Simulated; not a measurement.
# Timings for C5H10O2: r²SCAN, CCSD(T) and more

C5H10O2 (SMILES COC1CC(C)O1) has 17 atoms, and is taken here as neutral and with spin multiplicity 1. A run at the CCSD(T)/def2-SVP level (148 basis functions) took 33 s, on 2 threads of an Intel Xeon Gold 6455B (Sapphire Rapids). Every run below took under a minute.

Neighbour distances: C–O 1.39 to 1.45 Å, C–C 1.51 to 1.54 Å, C–H 1.10 to 1.11 Å. Single points, computed with an electronic-structure code. Hardware for each run: 2 threads of an Intel Xeon Gold 6455B (Sapphire Rapids).

| Method | Basis | Energy (hartree) | Correlation energy (hartree) | Wall time | Notes |
| --- | --- | --- | --- | --- | --- |
| MP2 | def2-TZVPP (357 functions) | −346.30510 | −1.32366 | 11 s | 7 frozen orbitals |
| CCSD(T) | def2-SVP (148 functions) | −345.75230 | −1.16649 | 33 s | 7 frozen orbitals |

No cost ratio is given, since the runs differ in settings.

Another geometry was used too. Neighbour distances: C–O 1.40 to 1.44 Å, C–C 1.52 to 1.54 Å, C–H 1.09 to 1.10 Å. Single point, computed with an electronic-structure code. Settings: def2-SVP (148 functions); no search from other starts. r²SCAN-D4 took 1.7 s on 2 threads of an Intel Xeon Gold 6455B (Sapphire Rapids). Result: energy −346.49846 hartree, HOMO–LUMO gap 7.64 eV.

The CCSD(T)/def2-SVP run was launched with `dft run input.yaml --threads 2 --pin off --max-ram 5220MiB --events-out events.jsonl --progress --plain --runs-dir runs`.

Each time is the wall time of a single run on a shared host, where other jobs can slow it. The times of the program are those of a development build of December 2026. Unless noted, its times include a search for a lower state from other starts. Results belong to these settings; their convergence is not shown here.
